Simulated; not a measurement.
# Timings for GeCl2: PBE and r²SCAN

The system is a periodic cell of composition GeCl2. A run at the r²SCAN level (12 atoms, 4×4×4 k mesh) took 2.9 min, on 4 threads of an Arm Neoverse V1.

Cell: 12 atoms, space group P-1, edges of 6.361, 7.043 and 8.130 Å, angles of 88.7°, 71.1° and 79°, 28.16 Å³ per atom. Single points, run with an electronic-structure code. Settings: a 4×4×4 k mesh; no spin polarisation. Each run used 4 threads of an Arm Neoverse V1.

| Method | Basis | Gap (eV) | Pressure (GPa) | Largest force (eV/Å) | Wall time | Notes |
| --- | --- | --- | --- | --- | --- | --- |
| PBE-D3(BJ) | PAW, 420 eV | 2.84 | – | – | 24 s | started from an earlier run; also analysis of states |
| r²SCAN | PAW, 500 eV | 3.17 | −0.5 | 0.292 | 2.9 min | also forces, stress, bands on a path, DOS, populations and fields on a grid |

No cost ratio is given, since the runs differ in settings.

The r²SCAN run was launched with `dft run input.yaml --threads 4 --pin off --max-ram 8192MiB --backend cpu --events-out ev --progress --plain --runs-dir out`.

Times are wall-clock times, each measured once on a host shared with other jobs, which makes it rough. The program was a development build of December 2026, and later builds may differ in speed. Gaps are read on the k mesh, which can miss the band edges. The results hold for the settings shown, and need not be converged.
